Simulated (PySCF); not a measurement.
# What B97-D and PBE0 cost for C8H8

C8H8 (SMILES C#CC12CC=CC1C2) has 16 atoms, and is taken here as neutral and with spin multiplicity 1. An NMR calculation at the PBE0/pcSseg-1 level (176 basis functions) took 29 s in PySCF, on 1 thread of an Arm Neoverse V1.

Neighbour distances: C–C 1.20 to 1.52 Å, C–H 1.05 to 1.09 Å. NMR calculations with field gradients, run with PySCF 2.14.0 (with in-house routines). Settings: density fitting. Hardware for each run: 1 thread of an Arm Neoverse V1.

| Method | Basis | Mean C shielding (ppm) | Mean H shielding (ppm) | HOMO–LUMO gap (eV) | Wall time | Notes |
| --- | --- | --- | --- | --- | --- | --- |
| B97-D | 6-31++G** (192 functions) | 128.8 | 29.01 | 4.87 | 25 s | continuum solvent, cyclohexane; also a triplet excitation |
| PBE0 | pcSseg-1 (176 functions) | 114.3 | 28.90 | 7.02 | 29 s | also fields on a grid |
| X3LYP | aug-cc-pVDZ (256 functions) | 125.7 | 28.94 | 6.42 | 41 s | continuum solvent, chloroform |

No ratio to B97-D/6-31++G** is drawn for PBE0/pcSseg-1 or X3LYP/aug-cc-pVDZ, since the runs differ in settings.

Each time is the wall time of a single run on a shared host, where other jobs can slow it. Results belong to these settings; their convergence is not shown here.
